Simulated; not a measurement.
# What PBE and HSE06 cost for GaAl3As4

The system is a crystal of composition GaAl3As4. A run at the HSE06 level (8 atoms, 4×4×4 k mesh) needed 4.4 min, on 4 threads of an Arm Neoverse V2. Every run below took under five minutes.

Cell: 8 atoms, space group R3m, edges of 13.302 Å, angles of 17.4°, 22.85 Å³ per atom. Single points with forces, stress and bands on a path, computed with an electronic-structure code. Settings: no spin polarisation. Hardware for each run: 4 threads of an Arm Neoverse V2.

| Method | Basis | k mesh | Gap (eV) | Pressure (GPa) | Largest force (eV/Å) | Wall time | Notes |
| --- | --- | --- | --- | --- | --- | --- | --- |
| PBE | PAW, 420 eV | 8×8×8 | 1.23 | 2.1 | 0.051 | 23 s |  |
| r²SCAN | PAW, 500 eV | 8×8×8 | 1.70 | 0.0 | 0.003 | 47 s | also fields on a grid |
| HSE06 | PAW, 420 eV | 4×4×4 | 2.04 | 0.4 | 0.031 | 4.4 min | also fields on a grid |
| PBE0 | PAW, 420 eV | 4×4×4 | 2.69 | 0.3 | 0.022 | 4.2 min |  |

No ratio to PBE is drawn for r²SCAN, HSE06 or PBE0, since the runs differ in settings.

Starting cell: 8 atoms, space group R3m, edges of 13.441 Å, angles of 17.3°, 23.55 Å³ per atom. Relaxation of cell and atoms, run with an electronic-structure code. Further output: fields on a grid. Settings: plane waves to 500 eV with PAW; a 6×6×6 k mesh; no spin polarisation. r²SCAN took 80 s on 4 threads of an Arm Neoverse V2. Result: relaxed volume 22.85 Å³/atom, gap 1.70 eV.

The HSE06 run was launched with `dft run input.yaml --threads 4 --pin off --max-ram 6451MiB --backend cpu --events-out ev --progress --plain --runs-dir out`.

Each time is the wall time of a single run on a shared host, where other jobs can slow it. The times of the program are those of a development build of December 2026. Gaps are read on the k mesh, which can miss the band edges. The results hold for the settings shown, and need not be converged.
